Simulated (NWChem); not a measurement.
# How long does PBE0 take for C2H2ClSe?

C2H2ClSe (SMILES C=C(Cl)[Se-]) has 6 atoms, and is taken here with a charge of −1 and with spin multiplicity 1. A run at the PBE0/def2-SVP level (88 basis functions) took 17 s in NWChem, on 1 thread of an AMD EPYC 9R45 (Zen 5). Every run below took under a minute.

Neighbour distances: C–Se 1.86 Å, C–Cl 1.74 Å, C–C 1.33 Å, C–H 1.08 Å. Single points with forces, run with NWChem 7.3.0. Settings: def2-SVP (88 functions). Each run used 1 thread of an AMD EPYC 9R45 (Zen 5).

| Method | Energy (hartree) | HOMO–LUMO gap (eV) | Wall time |
| --- | --- | --- | --- |
| HF | −2935.73635 | 11.36 | 13 s |
| PBE0 | −2938.16319 | 5.41 | 17 s |

No ratio is drawn from the two times, since the runs differ in settings. The highest filled level lies above zero in at least one run, where the extra charge is then held only by the finite basis.

The PBE0 run was launched with `nwchem geom.nw > geom.out`.

Each time is the wall time of a single run on a shared host, where other jobs can slow it. The results hold for the settings shown, and need not be converged.
